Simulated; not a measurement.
# How long does r²SCAN take for CH3AlSiSn?

CH3AlSiSn has 7 atoms, and is taken here as neutral and with spin multiplicity 1. A run at the r²SCAN-D4/def2-SVP level (91 basis functions) took 3.6 s, on 1 thread of an Arm Neoverse V1. Every run below took under ten seconds.

Neighbour distances include: Sn–C 2.22 Å, Si–C 1.77 Å, Al–C 1.95 Å, Sn–H 1.86 Å. Single points, run with an electronic-structure code. Each run used 1 thread of an Arm Neoverse V1.
- r²SCAN-D4 (def2-SVP, 91 functions; no search from other starts; core potential): 3.6 s; energy −785.83931 hartree
- HF (STO-3G, 53 functions): 0.85 s; energy −6526.89887 hartree

No cost ratio is given, since the runs differ in settings.

The r²SCAN-D4/def2-SVP run was launched with `dft run input.yaml --threads 1 --pin off --max-ram 2610MiB --events-out events.jsonl --progress --plain --runs-dir runs`.

Times are wall-clock times, each measured once on a host shared with other jobs, which makes it rough. The program was a development build of December 2026, and later builds may differ in speed. Unless noted, its times include a search for a lower state from other starts. The results hold for the settings shown, and need not be converged.
